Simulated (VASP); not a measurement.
# How long does r²SCAN take for ThMn3?

The system is a crystal of composition ThMn3. A run at the r²SCAN level (4 atoms, 8×8×8 k mesh) finished in 12 min in VASP, with 1 MPI rank on an Intel Xeon.

Cell: 4 atoms, space group Pm-3m, edges of 4.119 Å, angles of 90°, 17.47 Å³ per atom. Single points with populations, run with VASP 6.6.1. Settings: an 8×8×8 k mesh; spin-polarised. Each run used 1 MPI rank on an Intel Xeon.
- PBE (plane waves to 500 eV with PAW (Mn_pv, Th)): 2.0 min; no gap, pressure 0.2 GPa, net moment 8.77 μB
- r²SCAN (plane waves to 800 eV with PAW (Mn_pv, Th)): 12 min; no gap, pressure 2.3 GPa, net moment 8.79 μB

No ratio is drawn from the two times, since the runs differ in settings. The time of r²SCAN includes a first step with PBE, which took 3.5 min.

Each step of the r²SCAN run was launched with `mpirun -np 1 vasp_std > vasp.out`.

Times are wall-clock times, each measured once on a shared host, where other jobs can slow it. Results belong to these settings; their convergence is not shown here.
